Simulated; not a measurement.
# C3H10AlFO at 4 levels of theory: results, times and hardware

C3H10AlFO (SMILES CC[O+](C)[AlH2-][F]) has 16 atoms, and is taken here as neutral and with spin multiplicity 1. A run at the CCSD(T)/def2-SVP level (138 basis functions) finished in 23 s, on 4 threads of an Arm Neoverse V1. Every run below took under a minute.

Neighbour distances include: Al–F 1.70 Å, Al–O 1.96 Å, C–O 1.43 to 1.45 Å, C–C 1.51 Å. Single points, computed with an electronic-structure code. Each one ran with 4 threads of an Arm Neoverse V1.
- PBE0 (def2-SVPD, 210 functions; also forces): 5.7 s; energy −537.18861 hartree, HOMO–LUMO gap 7.82 eV, dipole 5.42 D
- MP2 (def2-TZVPP, 337 functions; 10 frozen orbitals): 7.8 s; energy −536.97339 hartree, correlation energy −1.11668 hartree
- CCSD(T) (def2-SVP, 138 functions; 10 frozen orbitals): 23 s; energy −536.39851 hartree, correlation energy −0.97210 hartree

No ratio to PBE0/def2-SVPD is drawn for MP2/def2-TZVPP or CCSD(T)/def2-SVP, since the runs differ in settings.

Another geometry was used too. Neighbour distances include: Al–F 1.66 Å, Al–O 1.89 Å, C–O 1.41 to 1.42 Å, C–C 1.52 Å. Single point, run with an electronic-structure code. Settings: def2-SVP (138 functions); no search from other starts. r²SCAN-D4 took 2.0 s on 4 threads of an Arm Neoverse V1. Result: energy −537.41749 hartree.

The CCSD(T)/def2-SVP run was launched with `dft run input.yaml --threads 4 --pin off --max-ram 7830MiB --events-out events.jsonl --progress --plain --runs-dir runs`.

Each time is the wall time of a single run on a shared host, where other jobs can slow it. The program was a development build of December 2026, and later builds may differ in speed. Unless noted, its times include a search for a lower state from other starts. The results hold for the settings shown, and need not be converged.
